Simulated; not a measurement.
# What r²SCAN and CCSD(T) cost for C4H6ClNSi

C4H6ClNSi (SMILES [SiH3]c1c[nH]cc1Cl) has 13 atoms, and is taken here as neutral and with spin multiplicity 1. A run at the CCSD(T)/def2-SVP level (136 basis functions) finished in 38 s, on 2 threads of an Arm Neoverse V2.

Neighbour distances include: C–Cl 1.72 Å, Si–C 1.86 Å, C–N 1.36 to 1.37 Å, C–C 1.38 to 1.43 Å. Single points, run with an electronic-structure code. Each run used 2 threads of an Arm Neoverse V2.
- MP2 (def2-TZVPP, 323 functions; 15 frozen orbitals): 16 s; energy −959.08208 hartree, correlation energy −1.15394 hartree
- CCSD(T) (def2-SVP, 136 functions; 15 frozen orbitals): 38 s; energy −958.45116 hartree, correlation energy −1.01416 hartree

No ratio is drawn from the two times, since the runs differ in settings.

Another geometry was used too. Neighbour distances include: C–Cl 1.71 Å, Si–C 1.87 Å, C–N 1.36 Å, C–C 1.37 to 1.42 Å. Single point, computed with an electronic-structure code. Settings: def2-SVP (136 functions); no search from other starts. r²SCAN-D4 took 3.9 s on 2 threads of an Arm Neoverse V2. Result: energy −959.90386 hartree, HOMO–LUMO gap 5.38 eV.

The CCSD(T)/def2-SVP run was launched with `dft run input.yaml --threads 2 --pin off --max-ram 5220MiB --events-out events.jsonl --progress --plain --runs-dir runs`.

Times are wall-clock times, each measured once on a shared host, where other jobs can slow it. The program was a development build of December 2026, and later builds may differ in speed. Unless noted, its times include a search for a lower state from other starts. Results belong to these settings; their convergence is not shown here.
